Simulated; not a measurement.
# The cost of calculations on C3H3GaS

C3H3GaS has 8 atoms, and is taken here as neutral and with spin multiplicity 1. A run at the r²SCAN-D4/def2-SVP level (107 basis functions) finished in 2.3 s, on 2 threads of an Arm Neoverse V2. Every run below took under ten seconds.

Neighbour distances include: Ga–S 2.59 Å, Ga–C 2.28 Å, C–S 1.78 to 1.84 Å, C–C 1.37 to 1.44 Å. Single points, computed with an electronic-structure code. Hardware for each run: 2 threads of an Arm Neoverse V2.
- r²SCAN-D4 (def2-SVP, 107 functions; no search from other starts): 2.3 s; energy −2438.55375 hartree
- HF (STO-3G, 45 functions): 1.0 s; energy −2407.86423 hartree

No ratio is drawn from the two times, since the runs differ in settings.

The r²SCAN-D4/def2-SVP run was launched with `dft run input.yaml --threads 2 --pin off --max-ram 4350MiB --events-out events.jsonl --progress --plain --runs-dir runs`.

Each time is the wall time of a single run on a shared host, where other jobs can slow it. The times of the program are those of a development build of December 2026. Unless noted, its times include a search for a lower state from other starts. Results belong to these settings; their convergence is not shown here.
